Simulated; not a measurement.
# Timings for SnHSeCl3: SVWN5 and PBE0

SnHSeCl3 has 6 atoms, and is taken here with a charge of −1 and with spin multiplicity 2. A run at the PBE0/def2-TZVPD level (260 basis functions) needed 24 s, on 2 threads of an Intel Xeon Platinum 8259CL (Cascade Lake). Every run below took under a minute.

Neighbour distances: Sn–Se 2.50 Å, Sn–Cl 2.33 Å, Se–H 1.47 Å. Single point, computed with an electronic-structure code. Settings: def2-TZVPD (260 functions); unrestricted; no search from other starts; core potential. PBE0 took 24 s on 2 threads of an Intel Xeon Platinum 8259CL (Cascade Lake). Result: energy −3996.60364 hartree.

Another geometry was used too. Neighbour distances: Sn–Se 2.49 Å, Sn–Cl 2.30 Å, Se–H 1.47 Å. Single point with forces, computed with an electronic-structure code. Settings: def2-TZVP (215 functions); unrestricted; core potential. SVWN5 took 11 s on 4 threads of an Arm Neoverse V2. Result: energy −3989.15605 hartree.

The PBE0/def2-TZVPD run was launched with `dft run input.yaml --threads 2 --pin off --max-ram 5220MiB --events-out events.jsonl --progress --plain --runs-dir runs`.

Each time is the wall time of a single run on a host shared with other jobs, which makes it rough. The times of the program are those of a development build of December 2026. Unless noted, its times include a search for a lower state from other starts. Results belong to these settings; their convergence is not shown here.
